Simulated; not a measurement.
# HfH2O2F2: results and run times by method

HfH2O2F2 has 7 atoms, and is taken here as neutral and with spin multiplicity 1. A run at the CCSD(T)/def2-SVP level (98 basis functions) took 15 s, on 2 threads of an Arm Neoverse V2. Every run below took under a minute.

Neighbour distances include: Hf–F 1.91 Å, Hf–O 2.01 to 2.28 Å, O–O 1.45 Å, Hf–H 1.84 Å. Single points, run with an electronic-structure code. Settings: core potential. Each run used 2 threads of an Arm Neoverse V2.

| Method | Basis | Energy (hartree) | Correlation energy (hartree) | Wall time | Notes |
| --- | --- | --- | --- | --- | --- |
| MP2 | def2-TZVPP (208 functions) | −398.84027 | −1.30503 | 4.2 s | 4 frozen orbitals |
| CCSD(T) | def2-SVP (98 functions) | −398.08219 | −1.01546 | 15 s | 4 frozen orbitals |

No ratio is drawn from the two times, since the runs differ in settings.

The CCSD(T)/def2-SVP run was launched with `dft run input.yaml --threads 2 --pin off --max-ram 5220MiB --events-out events.jsonl --progress --plain --runs-dir runs`.

Times are wall-clock times, each measured once on a host shared with other jobs, which makes it rough. The program was a development build of December 2026, and later builds may differ in speed. Unless noted, its times include a search for a lower state from other starts. Results belong to these settings; their convergence is not shown here.
